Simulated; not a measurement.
What PBE and PBE0 cost for C9H14IN

C9H14IN has 25 atoms, and is taken here with a charge of +1 and with spin multiplicity 2. A run at the PBE0-D4/def2-TZVP level (444 basis functions) finished in 85 s, on 4 threads of an Arm Neoverse V2.

Neighbour distances: C–N 1.36 to 1.46 Å, C–C 1.37 to 1.52 Å, C–H 1.09 to 1.11 Å. No bond of normal length joins C9H14N and I, which come within 2.81 Å. Single points, computed with an electronic-structure code. Settings: def2-TZVP (444 functions); unrestricted; no search from other starts; core potential. Each run used 4 threads of an Arm Neoverse V2.

Method     Energy (hartree)  Wall time  Notes
PBE-D4     −703.20019        26 s       started from an earlier run
revPBE-D4  −703.72717        30 s       started from an earlier run
PBE0-D4    −703.27219        85 s

No ratio to PBE-D4 is drawn for PBE0-D4, since the runs differ in settings.

The PBE0-D4 run was launched with:
    dft run in.yaml --threads 4 --pin off --events-out ev --progress --plain --max-ram 6963MiB

Times are wall-clock times, each measured once on a shared host, where other jobs can slow it. The times of the program are those of a development build of December 2026. The results hold for the settings shown, and need not be converged.
